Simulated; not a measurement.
# SiH4TeO: results and run times by method

SiH4TeO (SMILES O[Te][SiH3]) has 7 atoms, and is taken here as neutral and with spin multiplicity 1. A run at the r²SCAN-D4/def2-SVP level (78 basis functions) finished in 5.4 s, on 1 thread of an AMD EPYC (Zen 3). Every run below took under ten seconds.

Neighbour distances: Si–Te 2.49 Å, Te–O 2.01 Å, Si–H 1.46 Å, O–H 0.95 Å. Single points, run with an electronic-structure code. Hardware for each run: 1 thread of an AMD EPYC (Zen 3).

| Method | Basis | Energy (hartree) | Wall time | Notes |
| --- | --- | --- | --- | --- |
| r²SCAN-D4 | def2-SVP (78 functions) | −635.00832 | 5.4 s | no search from other starts; core potential |
| HF | STO-3G (45 functions) | −6908.89452 | 1.7 s |  |

No ratio is drawn from the two times, since the runs differ in settings.

The r²SCAN-D4/def2-SVP run was launched with `dft run input.yaml --threads 1 --pin off --max-ram 2610MiB --events-out events.jsonl --progress --plain --runs-dir runs`.

Each time is the wall time of a single run on a shared host, where other jobs can slow it. The program was a development build of December 2026, and later builds may differ in speed. Unless noted, its times include a search for a lower state from other starts. Results belong to these settings; their convergence is not shown here.
